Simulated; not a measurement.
# BeTe6 at 2 levels of theory: results, times and hardware

The system is a crystal of composition BeTe6. A run at the r²SCAN level (7 atoms, 4×4×8 k mesh) needed 90 s, on 1 thread of an Arm Neoverse V2. Every run below took under ten minutes.

Cell: 7 atoms, space group P-42m, edges of 7.502, 7.502 and 4.521 Å, angles of 90°, 36.35 Å³ per atom. Single points with forces and stress, computed with an electronic-structure code. Settings: a 4×4×8 k mesh; no spin polarisation. Each one ran with 1 thread of an Arm Neoverse V2.
- PBE (plane waves to 420 eV with PAW; also bands on a path, DOS, Bader charges and populations): 5.1 min; no gap, pressure 0.0 GPa, largest force 0.004 eV/Å
- r²SCAN (plane waves to 500 eV with PAW): 90 s; no gap, pressure −0.3 GPa, largest force 0.020 eV/Å

No cost ratio is given, since the runs differ in settings.

The r²SCAN run was launched with `dft run input.yaml --threads 1 --pin off --max-ram 2560MiB --backend cpu --events-out ev --progress --plain --runs-dir out`.

Times are wall-clock times, each measured once on a host shared with other jobs, which makes it rough. The times of the program are those of a development build of December 2026. The results hold for the settings shown, and need not be converged.
